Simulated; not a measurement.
Timings for C4H5ClO2S: HF and r²SCAN

C4H5ClO2S (SMILES O=S1(=O)C=C(Cl)CC1) has 13 atoms, and is taken here as neutral and with spin multiplicity 1. A run at the r²SCAN-D4/def2-SVP level (145 basis functions) took 3.0 s, on 4 threads of an Arm Neoverse V1. Every run below took under ten seconds.

Neighbour distances include: S–O 1.43 Å, C–Cl 1.72 Å, C–S 1.80 to 1.83 Å, C–C 1.32 to 1.52 Å. Single points, run with an electronic-structure code. Hardware for each run: 4 threads of an Arm Neoverse V1.

Method     Basis                     Energy (hartree)  Wall time  Notes
r²SCAN-D4  def2-SVP (145 functions)  −1163.47018       3.0 s      no search from other starts
HF         STO-3G (53 functions)     −1147.55667       0.46 s

No cost ratio is given, since the runs differ in settings.

The r²SCAN-D4/def2-SVP run was launched with:
    dft run input.yaml --threads 4 --pin off --max-ram 7830MiB --events-out events.jsonl --progress --plain --runs-dir runs

Times are wall-clock times, each measured once on a host shared with other jobs, which makes it rough. The times of the program are those of a development build of December 2026. Unless noted, its times include a search for a lower state from other starts. The results hold for the settings shown, and need not be converged.
